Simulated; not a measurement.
# How long does CCSD(T) take for C4H6O2Si?

C4H6O2Si (SMILES O[Si]1(O)C=CC=C1) has 13 atoms, and is taken here as neutral and with spin multiplicity 1. A run at the CCSD(T)/def2-SVP level (132 basis functions) finished in 13 s, on 2 threads of an Intel Xeon 6975P-C (Granite Rapids). Every run below took under a minute.

Neighbour distances include: Si–O 1.68 Å, Si–C 1.88 Å, C–C 1.36 to 1.49 Å, O–H 0.97 Å. Single points, run with an electronic-structure code. Each one ran with 2 threads of an Intel Xeon 6975P-C (Granite Rapids).

| Method | Basis | Energy (hartree) | Correlation energy (hartree) | Wall time | Notes |
| --- | --- | --- | --- | --- | --- |
| MP2 | def2-TZVPP (312 functions) | −595.05607 | −1.22335 | 9.9 s | 11 frozen orbitals |
| CCSD(T) | def2-SVP (132 functions) | −594.42136 | −1.06357 | 13 s | 11 frozen orbitals |

No cost ratio is given, since the runs differ in settings.

Another geometry was used too. Neighbour distances include: Si–O 1.63 Å, Si–C 1.89 Å, C–C 1.34 to 1.46 Å, O–H 0.95 Å. Single point, computed with an electronic-structure code. Settings: def2-SVP (132 functions); no search from other starts. r²SCAN-D4 took 1.4 s on 2 threads of an Intel Xeon 6975P-C (Granite Rapids). Result: energy −595.51572 hartree, HOMO–LUMO gap 3.44 eV.

The CCSD(T)/def2-SVP run was launched with `dft run input.yaml --threads 2 --pin off --max-ram 5220MiB --events-out events.jsonl --progress --plain --runs-dir runs`.

Each time is the wall time of a single run on a host shared with other jobs, which makes it rough. The times of the program are those of a development build of December 2026. Unless noted, its times include a search for a lower state from other starts. The results hold for the settings shown, and need not be converged.
